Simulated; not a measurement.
# Timings for KH2Cl3: PBE and r²SCAN

The system is a crystal of composition KH2Cl3. A run at the r²SCAN level (6 atoms, 6×6×6 k mesh) needed 19 s, on 1 thread of an Intel Xeon Platinum 8488C (Sapphire Rapids). Every run below took under a minute.

Cell: 6 atoms, space group Imm2, edges of 6.527 Å, angles of 137.7°, 73.7° and 122.8°, 25.64 Å³ per atom. Single points, run with an electronic-structure code. Settings: a 6×6×6 k mesh; no spin polarisation. Hardware for each run: 1 thread of an Intel Xeon Platinum 8488C (Sapphire Rapids).
- PBE (plane waves to 420 eV with PAW; started from an earlier run; also analysis of states): 14 s; gap 5.55 eV
- r²SCAN (plane waves to 500 eV with PAW; also forces and stress): 19 s; gap 6.22 eV, pressure −0.9 GPa, largest force 0.199 eV/Å

No ratio is drawn from the two times, since the runs differ in settings.

The r²SCAN run was launched with `dft run input.yaml --threads 1 --pin off --max-ram 2560MiB --backend cpu --events-out ev --progress --plain --runs-dir out`.

Times are wall-clock times, each measured once on a host shared with other jobs, which makes it rough. The program was a development build of December 2026, and later builds may differ in speed. Gaps are read on the k mesh, which can miss the band edges. Results belong to these settings; their convergence is not shown here.
